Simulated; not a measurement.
# What PBE and HSE06 cost for KLaSe2

The system is a crystal of composition KLaSe2. A run at the HSE06 level (4 atoms, 4×4×4 k mesh) took 31 s, on 4 threads of an Arm Neoverse V2. Every run below took under ten minutes.

Cell: 4 atoms, space group R-3m, edges of 8.025 Å, angles of 32.1°, 32.44 Å³ per atom. Single points with forces and stress, computed with an electronic-structure code. Settings: no spin polarisation.

| Method | Basis | k mesh | Gap (eV) | Pressure (GPa) | Largest force (eV/Å) | Wall time | Hardware | Notes |
| --- | --- | --- | --- | --- | --- | --- | --- | --- |
| PBE | PAW, 420 eV | 6×6×6 | 2.29 | 0.4 | 0.035 | 13 s | 2 threads, Arm Neoverse N1 | also bands on a path |
| PBEsol | PAW, 420 eV | 4×4×4 | 2.20 | −1.5 | 0.183 | 1.0 s | 4 threads, Arm Neoverse V2 |  |
| r²SCAN | PAW, 500 eV | 6×6×6 | 2.66 | 0.0 | 0.003 | 19 s | 2 threads, Arm Neoverse N1 | also bands on a path |
| HSE06 | PAW, 420 eV | 4×4×4 | 3.03 | 0.0 | 0.057 | 31 s | 4 threads, Arm Neoverse V2 |  |
| PBE0 | PAW, 420 eV | 4×4×4 | 3.72 | −0.1 | 0.050 | 6.6 min | 2 threads, Arm Neoverse N1 | also bands on a path and fields on a grid |

With matching settings and hardware, HSE06 took about 30 times as long as PBEsol. No ratio to PBEsol is drawn for r²SCAN or PBE0, since the runs differ in hardware and settings. From PBEsol to HSE06 the gap goes from 2.20 to 3.03 eV.

The starting cell is the same as above. Relaxation of cell and atoms, run with an electronic-structure code. Settings: plane waves to 420 eV with PAW; a 4×4×4 k mesh; no spin polarisation. HSE06 took 9.0 min on 2 threads of an Arm Neoverse N1. Result: relaxed volume 32.53 Å³/atom, gap 3.04 eV.

Starting cell: 4 atoms, space group R-3m, edges of 8.080 Å, angles of 32°, 32.87 Å³ per atom. Relaxations of cell and atoms, computed with an electronic-structure code. Settings: a 6×6×6 k mesh; no spin polarisation. Each run used 2 threads of an Arm Neoverse N1.

| Method | Basis | Relaxed volume (Å³/atom) | Gap (eV) | Wall time |
| --- | --- | --- | --- | --- |
| LDA | PAW, 420 eV | 30.06 | 2.07 | 40 s |
| r²SCAN | PAW, 500 eV | 32.44 | 2.66 | 66 s |

No cost ratio is given, since the runs differ in settings.

The HSE06 (single point) run was launched with `dft run input.yaml --threads 4 --pin off --max-ram 3686MiB --backend cpu --events-out ev --progress --plain --runs-dir out`.

Each time is the wall time of a single run on a host shared with other jobs, which makes it rough. The program was a development build of December 2026, and later builds may differ in speed. Gaps are read on the k mesh, which can miss the band edges. The results hold for the settings shown, and need not be converged.
